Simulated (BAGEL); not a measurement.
# Timings for B2PNH6: HF, B3LYP and more

B2PNH6 (SMILES BB(N)P) has 10 atoms, and is taken here as neutral and with spin multiplicity 1. A run at the B3LYP/6-31G* level (72 basis functions) finished in 7.8 s in BAGEL, on 1 thread of an Arm Neoverse V2.

Neighbour distances include: B–P 1.97 Å, B–N 1.38 Å, B–B 1.62 Å, P–H 1.39 Å. Single points, computed with BAGEL 1.2.2. Settings: 6-31G* (72 functions); density fitting with qzvpp-jkfit. Each run used 1 thread of an Arm Neoverse V2.

| Method | Energy (hartree) | HOMO–LUMO gap (eV) | Dipole (D) | Wall time |
| --- | --- | --- | --- | --- |
| HF | −448.02418 | 12.01 | 2.53 | 1.2 s |
| B3LYP | −449.41327 | 5.39 | 2.52 | 7.8 s |
| PBE0 | −449.11291 | 5.76 | 2.50 | 7.5 s |

No ratio to HF is drawn for B3LYP or PBE0, because of a very short run.

The B3LYP run was launched with `BAGEL_NUM_THREADS=1 BAGEL dft.json > dft.out`.

Times are wall-clock times, each measured once on a shared host, where other jobs can slow it. The results hold for the settings shown, and need not be converged.
